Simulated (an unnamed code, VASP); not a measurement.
# Tl2SbP3 at 2 levels of theory: results, times and hardware

The system is a crystal of composition Tl2SbP3. A relaxation of cell and atoms at the r²SCAN+rVV10 level (6 atoms, 6×6×6 k mesh) finished in 46 min in VASP, with 1 MPI rank on an AMD EPYC (Zen 5).

Starting cell: 6 atoms, space group R-3m, edges of 5.808 Å, angles of 56.5°, 21.20 Å³ per atom. Relaxation of cell and atoms, computed with VASP 6.6.1. Settings: plane waves to 600 eV with PAW (P, Sb, Tl_d); a 6×6×6 k mesh; no spin polarisation. r²SCAN+rVV10 took 46 min with 1 MPI rank on an AMD EPYC (Zen 5). Result: relaxed volume 22.29 Å³/atom, no gap.

The time of r²SCAN+rVV10 includes a first step with PBE, which took 83 s.

Starting cell: 6 atoms, space group P1, edges of 5.752, 5.785 and 5.837 Å, angles of 56.1°, 56.1° and 56.2°, 20.85 Å³ per atom. Relaxation of cell and atoms, run with the unnamed code. Further output: fields on a grid. Settings: plane waves to 420 eV with PAW; a 4×4×4 k mesh; no spin polarisation; PBEsol. Result: relaxed volume 24.61 Å³/atom, no gap.

Each step of the r²SCAN+rVV10 run was launched with `mpirun -np 1 vasp_std > vasp.out`.

Each time is the wall time of a single run on a shared host, where other jobs can slow it. Results belong to these settings; their convergence is not shown here.
